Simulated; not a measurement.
# How long does CCSD(T) take for C4H5ClOS?

C4H5ClOS (SMILES C=C(Cl)C(=O)CS) has 12 atoms, and is taken here as neutral and with spin multiplicity 1. A run at the CCSD(T)/def2-SVP level (131 basis functions) needed 20 s, on 4 threads of an Arm Neoverse V1. Every run below took under a minute.

Neighbour distances include: C–Cl 1.75 Å, C–S 1.84 Å, C–O 1.22 Å, C–C 1.35 to 1.52 Å. Single points, run with an electronic-structure code. Each run used 4 threads of an Arm Neoverse V1.

| Method | Basis | Energy (hartree) | Correlation energy (hartree) | Wall time | Notes |
| --- | --- | --- | --- | --- | --- |
| MP2 | def2-TZVPP (309 functions) | −1087.59245 | −1.24049 | 9.0 s | 15 frozen orbitals |
| CCSD(T) | def2-SVP (131 functions) | −1086.86808 | −1.07549 | 20 s | 15 frozen orbitals |

No ratio is drawn from the two times, since the runs differ in settings.

Another geometry was used too. Neighbour distances include: C–Cl 1.73 Å, C–S 1.83 Å, C–O 1.21 Å, C–C 1.33 to 1.50 Å. Single point, run with an electronic-structure code. Settings: def2-SVP (131 functions); no search from other starts. r²SCAN-D4 took 1.9 s on 4 threads of an Arm Neoverse V1. Result: energy −1088.39566 hartree.

The CCSD(T)/def2-SVP run was launched with `dft run input.yaml --threads 4 --pin off --max-ram 7830MiB --events-out events.jsonl --progress --plain --runs-dir runs`.

Each time is the wall time of a single run on a shared host, where other jobs can slow it. The program was a development build of December 2026, and later builds may differ in speed. Unless noted, its times include a search for a lower state from other starts. Results belong to these settings; their convergence is not shown here.
